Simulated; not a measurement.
# The cost of calculations on CHAlF2O

CHAlF2O has 6 atoms, and is taken here as neutral and with spin multiplicity 1. A run at the MP2/def2-TZVPP level (180 basis functions) took 11 s, on 1 thread of an AMD EPYC (Zen 3).

Neighbour distances: Al–F 1.66 Å, Al–O 2.27 Å, C–O 1.13 Å, Al–H 1.56 Å. Single points, computed with an electronic-structure code. Each run used 1 thread of an AMD EPYC (Zen 3).
- PBE0 (def2-TZVPD, 209 functions; also forces): 22 s; energy −555.89176 hartree, HOMO–LUMO gap 7.53 eV, dipole 2.43 D
- MP2 (def2-TZVPP, 180 functions; 9 frozen orbitals): 11 s; energy −555.35593 hartree, correlation energy −0.93473 hartree
- CCSD(T) (def2-SVP, 79 functions; 9 frozen orbitals): 13 s; energy −554.69566 hartree, correlation energy −0.75779 hartree

No ratio to PBE0/def2-TZVPD is drawn for MP2/def2-TZVPP or CCSD(T)/def2-SVP, since the runs differ in settings.

Another geometry was used too. Neighbour distances: Al–F 1.65 Å, Al–O 1.97 Å, C–O 1.12 Å, Al–H 1.50 Å. Single point, run with an electronic-structure code. Settings: def2-SVP (79 functions); no search from other starts. r²SCAN-D4 took 6.3 s on 1 thread of an AMD EPYC (Zen 3). Result: energy −555.67085 hartree.

A busy host probably lengthened the run of r²SCAN-D4.

The MP2/def2-TZVPP run was launched with `dft run input.yaml --threads 1 --pin off --max-ram 2610MiB --events-out events.jsonl --progress --plain --runs-dir runs`.

Times are wall-clock times, each measured once on a host shared with other jobs, which makes it rough. The times of the program are those of a development build of December 2026. Unless noted, its times include a search for a lower state from other starts. The results hold for the settings shown, and need not be converged.
